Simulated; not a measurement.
# How long does CCSD(T) take for CH6AsNO?

CH6AsNO (SMILES OCN[AsH2]) has 10 atoms, and is taken here as neutral and with spin multiplicity 1. A run at the CCSD(T)/def2-TZVPP level (225 basis functions) finished in 1.7 min, on 4 threads of an AMD EPYC 7R43 (Zen 3). Every run below took under five minutes.

Neighbour distances include: As–N 1.85 Å, C–O 1.40 Å, C–N 1.44 Å, As–H 1.53 to 1.54 Å. Single points, computed with an electronic-structure code. Each one ran with 4 threads of an AMD EPYC 7R43 (Zen 3).

| Method | Basis | Energy (hartree) | Correlation energy (hartree) | HOMO–LUMO gap (eV) | Dipole (D) | Wall time | Notes |
| --- | --- | --- | --- | --- | --- | --- | --- |
| PBE-D4 | def2-TZVPP (225 functions) | −2407.08960 | – | 5.01 | 0.67 | 1.8 s | also forces |
| r²SCAN-D4 | def2-TZVPP (225 functions) | −2407.51987 | – | 5.60 | 0.66 | 3.0 s | also forces |
| PBE0-D4 | def2-TZVPP (225 functions) | −2407.16190 | – | 7.26 | – | 1.9 s |  |
| ωB97M-V | def2-TZVPP (225 functions) | −2407.42382 | – | 11.35 | 0.91 | 7.0 s | also forces |
| ωB97X-V | def2-TZVPP (225 functions) | −2407.36052 | – | 11.70 | – | 4.8 s |  |
| B2PLYP | def2-TZVPP (225 functions) | −2407.11716 | – | – | – | 3.6 s | 12 frozen orbitals |
| MP2 | def2-QZVPP (440 functions) | −2406.20863 | −1.23009 | – | – | 16 s | 12 frozen orbitals |
| CCSD(T) | def2-TZVPP (225 functions) | −2405.88850 | −0.96385 | – | – | 1.7 min | 12 frozen orbitals |

At the same numerical settings on the same kind of machine, r²SCAN-D4/def2-TZVPP took about 1.7 times as long as PBE-D4/def2-TZVPP, and ωB97M-V/def2-TZVPP about 4.0 times. No ratio to PBE-D4/def2-TZVPP is drawn for the other higher levels, since the runs differ in settings.

The CCSD(T)/def2-TZVPP run was launched with `dft run in.yaml --threads 4 --pin off --events-out ev --progress --plain --max-ram 10444MiB`.

Times are wall-clock times, each measured once on a host shared with other jobs, which makes it rough. The program was a development build of December 2026, and later builds may differ in speed. Unless noted, its times include a search for a lower state from other starts. Results belong to these settings; their convergence is not shown here.
